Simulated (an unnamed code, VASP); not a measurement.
# Ag2TlN: results and run times by method

The system is a crystal of composition Ag2TlN. A relaxation of cell and atoms at the r²SCAN+rVV10 level (8 atoms, 8×8×4 k mesh) finished in 1.8 min in the unnamed code, on 4 threads of an Arm Neoverse V2.

Starting cell: 8 atoms, space group Cmcm, edges of 5.620, 5.620 and 7.162 Å, angles of 90°, 90° and 144.1°, 16.57 Å³ per atom. Relaxation of cell and atoms, run with the unnamed code. Settings: plane waves to 500 eV with PAW; an 8×8×4 k mesh; no spin polarisation. r²SCAN+rVV10 took 1.8 min on 4 threads of an Arm Neoverse V2. Result: relaxed volume 16.81 Å³/atom, no gap.

The cell is the same as at the start above. Single point with forces and stress, run with VASP 6.6.1. Settings: plane waves to 600 eV with PAW (Ag, N, Tl_d); a 6×6×4 k mesh; no spin polarisation; PBEsol. Result: no gap, pressure −0.1 GPa, largest force 0.014 eV/Å.

The r²SCAN+rVV10 run was launched with `dft run input.yaml --threads 4 --pin off --max-ram 4608MiB --backend cpu --events-out ev --progress --plain --runs-dir out`.

Each time is the wall time of a single run on a host shared with other jobs, which makes it rough. The unnamed code was a development build of December 2026, and later builds may differ in speed. The results hold for the settings shown, and need not be converged.
